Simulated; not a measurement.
# How long does HSE06 take for C2H3ClSe?

C2H3ClSe (SMILES C=C(Cl)[SeH]) has 7 atoms, and is taken here as neutral and with spin multiplicity 3, which need not be its ground state. A run at the HSE06-D3(BJ)/def2-SVPD level (132 basis functions) needed 9.0 s, on 2 threads of an Arm Neoverse V1.

Neighbour distances include: C–Se 1.90 Å, C–Cl 1.73 Å, C–C 1.32 Å, Se–H 1.47 Å. Single points, run with an electronic-structure code. Settings: unrestricted. Hardware for each run: 2 threads of an Arm Neoverse V1.
- HSE06-D3(BJ) (def2-SVPD, 132 functions): 9.0 s; energy −2938.58054 hartree
- ωB97M-V (def2-SVP, 93 functions; also forces): 76 s; energy −2938.89248 hartree, dipole 0.68 D

No cost ratio is given, since the runs differ in settings.

The HSE06-D3(BJ)/def2-SVPD run was launched with `dft run in.yaml --threads 2 --pin off --events-out ev --progress --plain --max-ram 4352MiB`.

Times are wall-clock times, each measured once on a shared host, where other jobs can slow it. The program was a development build of December 2026, and later builds may differ in speed. Unless noted, its times include a search for a lower state from other starts. The results hold for the settings shown, and need not be converged.
